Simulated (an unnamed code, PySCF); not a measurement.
# The cost of calculations on C4H9P

C4H9P (SMILES CC1CPC1) has 14 atoms, and is taken here as neutral and with spin multiplicity 1.

Neighbour distances: C–P 1.88 Å, C–C 1.52 to 1.54 Å, P–H 1.41 Å, C–H 1.09 Å. Single points, computed with the unnamed code. Each run used 2 threads of an Intel Xeon at 2.7 GHz.

| Method | Basis | Energy (hartree) | Wall time | Notes |
| --- | --- | --- | --- | --- |
| r²SCAN-D4 | def2-SVP (119 functions) | −498.82291 | 2.2 s | no search from other starts |
| HF | STO-3G (38 functions) | −491.78697 | 0.37 s |  |

No cost ratio is given, since the runs differ in settings.

Another geometry was used too. Neighbour distances: C–P 1.90 to 1.92 Å, C–C 1.47 to 1.50 Å, P–H 1.35 Å, C–H 1.04 to 1.23 Å. TDDFT calculation with polarisability and fields on a grid, computed with PySCF 2.14.0 (with in-house routines). Settings: def2-SVPD (176 functions); density fitting; PBE0 (5 singlets and 2 triplets). Result: lowest singlet excitation 5.80 eV, HOMO–LUMO gap 7.01 eV.

The r²SCAN-D4/def2-SVP run was launched with `dft run input.yaml --threads 2 --pin off --max-ram 4350MiB --events-out events.jsonl --progress --plain --runs-dir runs`.

Times are wall-clock times, each measured once on a shared host, where other jobs can slow it. The unnamed code was a development build of December 2026, and later builds may differ in speed. Unless noted, its times include a search for a lower state from other starts. Results belong to these settings; their convergence is not shown here.
